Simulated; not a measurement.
# What PBE and CCSD(T) cost for Si2H3S

Si2H3S has 6 atoms, and is taken here as neutral and with spin multiplicity 2. A run at the CCSD(T)/def2-TZVPP level (168 basis functions) took 73 s, on 2 threads of an Arm Neoverse V2. Every run below took under five minutes.

Neighbour distances: Si–S 2.35 Å, Si–Si 2.19 Å, S–H 1.35 Å, Si–H 1.51 Å. Single points, computed with an electronic-structure code. Settings: def2-TZVPP (168 functions); unrestricted. Hardware for each run: 2 threads of an Arm Neoverse V2.
- PBE-D4: 4.8 s; energy −978.43922 hartree
- r²SCAN-D4: 13 s; energy −978.81472 hartree
- B3LYP-D4: 7.0 s; energy −978.96303 hartree
- PBE0-D4: 8.0 s; energy −978.51667 hartree
- ωB97M-V: 42 s; energy −978.81667 hartree
- CCSD(T) (15 frozen orbitals): 73 s; energy −977.51836 hartree, correlation energy −0.46790 hartree

No ratio to PBE-D4 is drawn for the higher levels, because of different settings or searches for a lower state. ⟨S²⟩ of the unrestricted determinant reaches 1.25, against 0.75 for a pure spin state. The T1 diagnostic reaches 0.062, so coupled cluster is less dependable here than usual.

The CCSD(T) run was launched with `dft run in.yaml --threads 2 --pin off --events-out ev --progress --plain --max-ram 4352MiB`.

Times are wall-clock times, each measured once on a host shared with other jobs, which makes it rough. The times of the program are those of a development build of December 2026. Unless noted, its times include a search for a lower state from other starts. The results hold for the settings shown, and need not be converged.
